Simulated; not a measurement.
What r²SCAN and CCSD(T) cost for C5H4Cl2

C5H4Cl2 (SMILES ClC1=CCC(Cl)=C1) has 11 atoms, and is taken here as neutral and with spin multiplicity 1. A run at the CCSD(T)/def2-SVP level (126 basis functions) took 21 s, on 2 threads of an Intel Xeon at 2.7 GHz. Every run below took under a minute.

Neighbour distances: C–Cl 1.72 to 1.73 Å, C–C 1.36 to 1.51 Å, C–H 1.10 to 1.11 Å. Single points, computed with an electronic-structure code. Hardware for each run: 2 threads of an Intel Xeon at 2.7 GHz.

Method   Basis                       Energy (hartree)  Correlation energy (hartree)  Wall time  Notes
MP2      def2-TZVPP (295 functions)  −1111.88856       −1.17285                      15 s       15 frozen orbitals
CCSD(T)  def2-SVP (126 functions)    −1111.20321       −1.01653                      21 s       15 frozen orbitals

No cost ratio is given, since the runs differ in settings.

Another geometry was used too. Neighbour distances: C–Cl 1.71 Å, C–C 1.34 to 1.50 Å, C–H 1.07 to 1.09 Å. Single point, run with an electronic-structure code. Settings: def2-SVP (126 functions); no search from other starts. r²SCAN-D4 took 2.5 s on 2 threads of an Intel Xeon at 2.7 GHz. Result: energy −1112.70260 hartree.

The CCSD(T)/def2-SVP run was launched with:
    dft run input.yaml --threads 2 --pin off --max-ram 4350MiB --events-out events.jsonl --progress --plain --runs-dir runs

Times are wall-clock times, each measured once on a shared host, where other jobs can slow it. The times of the program are those of a development build of December 2026. Unless noted, its times include a search for a lower state from other starts. Results belong to these settings; their convergence is not shown here.
